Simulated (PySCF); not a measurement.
# How long does PBE0 take for C5H7N?

C5H7N (SMILES C=CC(=N)C=C) has 13 atoms, and is taken here as neutral and with spin multiplicity 1. An NMR calculation at the PBE0/pcSseg-1 level (137 basis functions) needed 11 s in PySCF, on 1 thread of an Arm Neoverse V1. Every run below took under a minute.

Neighbour distances: C–N 1.27 Å, C–C 1.33 to 1.48 Å, N–H 1.02 Å, C–H 1.08 Å. NMR calculations, computed with PySCF 2.14.0 (with in-house routines). Settings: pcSseg-1 (137 functions); density fitting. Each one ran with 1 thread of an Arm Neoverse V1.
- KT3 (continuum solvent, cyclohexane): 9.0 s; mean C shielding 54.3 ppm, mean H shielding 24.99 ppm, HOMO–LUMO gap 3.44 eV
- PBE0 (also field gradients): 11 s; mean C shielding 44.3 ppm, mean H shielding 24.67 ppm, HOMO–LUMO gap 5.35 eV
- X3LYP: 9.8 s; mean C shielding 39.3 ppm, mean H shielding 24.90 ppm, HOMO–LUMO gap 5.07 eV

No ratio to KT3 is drawn for PBE0 or X3LYP, since the runs differ in settings.

Each time is the wall time of a single run on a shared host, where other jobs can slow it. Results belong to these settings; their convergence is not shown here.
